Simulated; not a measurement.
# BNH3S at 6 levels of theory: results, times and hardware

BNH3S (SMILES NB[S]) has 6 atoms, and is taken here as neutral and with spin multiplicity 2. A run at the CCSD(T)/def2-TZVPP level (146 basis functions) needed 41 s, on 2 threads of an Arm Neoverse V2. Every run below took under a minute.

Neighbour distances: B–S 1.78 Å, B–N 1.39 Å, N–H 1.00 Å, B–H 1.20 Å. Single points, run with an electronic-structure code. Settings: def2-TZVPP (146 functions); unrestricted. Each run used 2 threads of an Arm Neoverse V2.

| Method | Energy (hartree) | Correlation energy (hartree) | Wall time | Notes |
| --- | --- | --- | --- | --- |
| PBE-D4 | −479.39312 | – | 3.1 s |  |
| r²SCAN-D4 | −479.59814 | – | 7.0 s |  |
| B3LYP-D4 | −479.70452 | – | 3.4 s |  |
| PBE0-D4 | −479.43554 | – | 3.4 s |  |
| ωB97M-V | −479.61236 | – | 20 s |  |
| CCSD(T) | −479.02128 | −0.51402 | 41 s | 7 frozen orbitals |

No ratio to PBE-D4 is drawn for the higher levels, because of different settings or searches for a lower state.

The CCSD(T) run was launched with `dft run in.yaml --threads 2 --pin off --events-out ev --progress --plain --max-ram 4352MiB`.

Times are wall-clock times, each measured once on a host shared with other jobs, which makes it rough. The times of the program are those of a development build of December 2026. Unless noted, its times include a search for a lower state from other starts. The results hold for the settings shown, and need not be converged.
